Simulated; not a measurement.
# Timings for Sn2Br4: PBE, RPA@PBE and more

Sn2Br4 has 6 atoms, and is taken here with a charge of −1 and with spin multiplicity 2. A run at the RPA@PBE/def2-SVPD level (228 basis functions) took 29 s, on 4 threads of an Arm Neoverse V1, building on an earlier run. Every run below took under a minute.

Neighbour distances: Sn–Sn 3.04 Å, Sn–Br 2.63 Å. Single points, computed with an electronic-structure code. Settings: unrestricted; no search from other starts; core potential; started from an earlier run. Hardware for each run: 4 threads of an Arm Neoverse V1.

| Method | Basis | Energy (hartree) | Correlation energy (hartree) | Wall time | Notes |
| --- | --- | --- | --- | --- | --- |
| PBE-D4 | def2-SVPD (228 functions) | −10722.82193 | – | 12 s |  |
| r²SCAN-D4 | def2-TZVPD (340 functions) | −10725.71056 | – | 51 s | also forces |
| PBE0-D4 | def2-SVPD (228 functions) | −10723.18745 | – | 24 s |  |
| MP2 | def2-SVPD (228 functions) | −10716.61157 | −1.14377 | 27 s | 44 frozen orbitals |
| RPA@PBE | def2-SVPD (228 functions) | −10717.05952 | −1.67738 | 29 s | 44 frozen orbitals |

No ratio to PBE-D4/def2-SVPD is drawn for the higher levels, because of different settings or a start from an earlier run.

The RPA@PBE/def2-SVPD run was launched with `dft run in.yaml --threads 4 --pin off --events-out ev --progress --plain --max-ram 6963MiB`.

Each time is the wall time of a single run on a shared host, where other jobs can slow it. The times of the program are those of a development build of December 2026. Results belong to these settings; their convergence is not shown here.
